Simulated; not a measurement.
# The cost of calculations on U

The system is a periodic cell of composition U. A run at the HSE06 level (1 atom, 1×1×1 k mesh) took 4.8 min, on 4 threads of an Arm Neoverse V2. Every run below took under ten minutes.

Cell: 1 atom, edges of 14.000, 14.400 and 14.800 Å, angles of 90°. Single points, run with an electronic-structure code. Settings: plane waves to 420 eV with PAW (another set); a 1×1×1 k mesh; spin-polarised; symmetry off. Each run used 4 threads of an Arm Neoverse V2.

| Method | Gap (eV) | Net moment (μB) | Wall time | Notes |
| --- | --- | --- | --- | --- |
| PBE | 0.39 | 4.00 | 1.9 min |  |
| HSE06 | 1.42 | 4.00 | 4.8 min |  |
| PBE0 | 2.18 | 4.00 | 5.7 min | also fields on a grid |

No ratio to PBE is drawn for HSE06 or PBE0, because of different settings or searches for a lower state. From PBE to HSE06 the gap goes from 0.39 to 1.42 eV.

The HSE06 run was launched with `dft run input.yaml --threads 4 --pin off --max-ram 10240MiB --backend cpu --events-out ev --progress --plain --runs-dir out`.

Times are wall-clock times, each measured once on a host shared with other jobs, which makes it rough. The program was a development build of December 2026, and later builds may differ in speed. With spin, its times can include a search for a lower state. Gaps lie between the cell's highest filled and lowest empty level on the k mesh. Results belong to these settings; their convergence is not shown here.
